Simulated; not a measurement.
# RhBi2As3: results and run times by method

The system is a crystal of composition RhBi2As3. A relaxation of cell and atoms at the r²SCAN+rVV10 level (6 atoms, 6×6×4 k mesh) finished in 2.4 min, on 2 threads of an Intel Xeon at 2.5 GHz (Skylake/Cascade Lake).

Starting cell: 6 atoms, space group P-6m2, edges of 4.352, 4.352 and 8.146 Å, angles of 90°, 90° and 120°, 22.27 Å³ per atom. Relaxation of cell and atoms, run with an electronic-structure code. Settings: plane waves to 500 eV with PAW; a 6×6×4 k mesh; no spin polarisation. r²SCAN+rVV10 took 2.4 min on 2 threads of an Intel Xeon at 2.5 GHz (Skylake/Cascade Lake). Result: relaxed volume 22.79 Å³/atom, no gap.

Starting cell: 6 atoms, space group P1, edges of 4.405, 4.342 and 8.059 Å, angles of 90.1°, 89.5° and 120.8°, 22.07 Å³ per atom. Relaxation of cell and atoms, run with an electronic-structure code. Further output: fields on a grid. Settings: plane waves to 420 eV with PAW; a 6×6×2 k mesh; no spin polarisation. PBEsol took 13 min on 2 threads of an Intel Xeon at 2.5 GHz (Skylake/Cascade Lake). Result: relaxed volume 22.90 Å³/atom, no gap.

The r²SCAN+rVV10 run was launched with `dft run input.yaml --threads 2 --pin off --max-ram 2211MiB --backend cpu --events-out ev --progress --plain --runs-dir out`.

Times are wall-clock times, each measured once on a host shared with other jobs, which makes it rough. The times of the program are those of a development build of December 2026. The results hold for the settings shown, and need not be converged.
